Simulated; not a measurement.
# Al5As5 at 7 levels of theory: results, times and hardware

Al5As5 has 10 atoms, and is taken here as neutral and with spin multiplicity 1. A run at the MP2/def2-SVP level (250 basis functions) took 31 s, on 4 threads of an Arm Neoverse V1, building on an earlier run.

Neighbour distances: As–As 2.54 Å, Al–As 2.45 to 2.85 Å, Al–Al 2.78 to 2.92 Å. Single points, computed with an electronic-structure code. Settings: no search from other starts. Each one ran with 4 threads of an Arm Neoverse V1.

| Method | Basis | Energy (hartree) | Correlation energy (hartree) | HOMO–LUMO gap (eV) | Dipole (D) | Wall time | Notes |
| --- | --- | --- | --- | --- | --- | --- | --- |
| PBE-D4 | def2-TZVP (425 functions) | −12389.61295 | – | 1.32 | – | 22 s | started from an earlier run |
| r²SCAN-D4 | def2-TZVP (425 functions) | −12391.72999 | – | 1.35 | 0.88 | 56 s | started from an earlier run; also forces |
| HF | def2-TZVP (425 functions) | −12380.80446 | – | 5.85 | – | 53 s | started from an earlier run |
| B3LYP-D4 | 6-31G (200 functions) | −12390.17604 | – | 2.18 | – | 16 s |  |
| BHLYP-D4 | def2-TZVP (425 functions) | −12391.80263 | – | 3.56 | – | 69 s | started from an earlier run |
| PBE0-D4 | def2-TZVP (425 functions) | −12390.01266 | – | 2.41 | – | 66 s | started from an earlier run |
| MP2 | def2-SVP (250 functions) | −12380.52158 | −1.53846 | – | – | 31 s | 70 frozen orbitals; started from an earlier run |

No ratio to PBE-D4/def2-TZVP is drawn for the higher levels, because of different settings or a start from an earlier run.

The MP2/def2-SVP run was launched with `dft run in.yaml --threads 4 --pin off --events-out ev --progress --plain --max-ram 6963MiB`.

Times are wall-clock times, each measured once on a shared host, where other jobs can slow it. The program was a development build of December 2026, and later builds may differ in speed. Results belong to these settings; their convergence is not shown here.
